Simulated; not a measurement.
# CH5ClGeSi at 11 levels of theory: results, times and hardware

CH5ClGeSi (SMILES Cl[CH]1[SiH2][GeH2]1) has 9 atoms, and is taken here as neutral and with spin multiplicity 1. A run at the CCSD(T)/def2-TZVPP level (233 basis functions) finished in 98 s, on 4 threads of an Arm Neoverse V2. Every run below took under five minutes.

Neighbour distances include: Ge–Si 2.31 Å, Ge–C 2.01 Å, C–Cl 1.76 Å, Si–C 1.89 Å. Single points, computed with an electronic-structure code. Hardware for each run: 4 threads of an Arm Neoverse V2.

| Method | Basis | Energy (hartree) | Correlation energy (hartree) | HOMO–LUMO gap (eV) | Dipole (D) | Wall time | Notes |
| --- | --- | --- | --- | --- | --- | --- | --- |
| BLYP-D4 | def2-TZVPP (233 functions) | −2867.83425 | – | 4.26 | – | 1.9 s |  |
| revPBE-D4 | def2-TZVPP (233 functions) | −2867.50377 | – | 4.33 | – | 1.9 s |  |
| B97M-V | def2-TZVPP (233 functions) | −2867.21696 | – | 4.74 | – | 8.0 s |  |
| r²SCAN-D4 | def2-TZVPP (233 functions) | −2867.70734 | – | 4.74 | 1.81 | 4.5 s | also forces |
| HSE06-D4 | def2-TZVPP (233 functions) | −2867.20226 | – | 5.44 | – | 3.3 s |  |
| LC-ωPBE | def2-TZVPP (233 functions) | −2867.27768 | – | 10.76 | – | 2.6 s |  |
| PBE0-D4 | def2-TZVPP (233 functions) | −2867.21907 | – | 6.20 | – | 3.0 s |  |
| PBE-QIDH | def2-TZVPP (233 functions) | −2866.70753 | – | – | – | 5.5 s | 20 frozen orbitals |
| MP2 | def2-QZVPP (436 functions) | −2865.66154 | −1.04266 | – | – | 20 s | 20 frozen orbitals |
| RPA@PBE | def2-TZVPP (233 functions) | −2865.72341 | −1.23684 | – | – | 3.9 s | 20 frozen orbitals |
| CCSD(T) | def2-TZVPP (233 functions) | −2865.37156 | −0.81799 | – | – | 98 s | 20 frozen orbitals |

At the same numerical settings on the same kind of machine, PBE-QIDH/def2-TZVPP took about 2.8 times as long as BLYP-D4/def2-TZVPP, RPA@PBE/def2-TZVPP about 2.0 times and CCSD(T)/def2-TZVPP about 50 times. No ratio to BLYP-D4/def2-TZVPP is drawn for r²SCAN-D4/def2-TZVPP or MP2/def2-QZVPP, since the runs differ in settings.

The CCSD(T)/def2-TZVPP run was launched with `dft run in.yaml --threads 4 --pin off --events-out ev --progress --plain --max-ram 10444MiB`.

Times are wall-clock times, each measured once on a host shared with other jobs, which makes it rough. The program was a development build of December 2026, and later builds may differ in speed. Unless noted, its times include a search for a lower state from other starts. Results belong to these settings; their convergence is not shown here.
